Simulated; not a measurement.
# The cost of calculations on Hf27CH2O56

The system is a slab of composition Hf27CH2O56. A run at the HSE06-D3(BJ) level (86 atoms, 1×1×1 k mesh) took 42 s, on one NVIDIA H100 GPU and 4 threads of an AMD EPYC 7R13 (Zen 3). Every run below took under a minute.

Cell: 86 atoms, edges of 10.776, 10.776 and 22.832 Å, angles of 90°, 90° and 60°. Single points, run with an electronic-structure code. Settings: a 1×1×1 k mesh; no spin polarisation. Hardware for each run: one NVIDIA H100 GPU and 4 threads of an AMD EPYC 7R13 (Zen 3).
- PBE (plane waves to 420 eV with PAW; also forces): 8.1 s; gap 3.62 eV, largest force 0.596 eV/Å
- r²SCAN (plane waves to 500 eV with PAW; also forces): 12 s; gap 4.10 eV, largest force 0.816 eV/Å
- HSE06-D3(BJ) (plane waves to 420 eV with PAW): 42 s; gap 5.43 eV

No ratio to PBE is drawn for r²SCAN or HSE06-D3(BJ), since the runs differ in settings. The gap is 1.81 eV wider with HSE06-D3(BJ) than with PBE. The forces show that the atoms are well away from equilibrium.

Each time is the wall time of a single run on a shared host, where other jobs can slow it. Other jobs may have used the GPU too. The times of the program are those of a development build of December 2026. Gaps lie between the cell's highest filled and lowest empty level on the k mesh. Results belong to these settings; their convergence is not shown here.
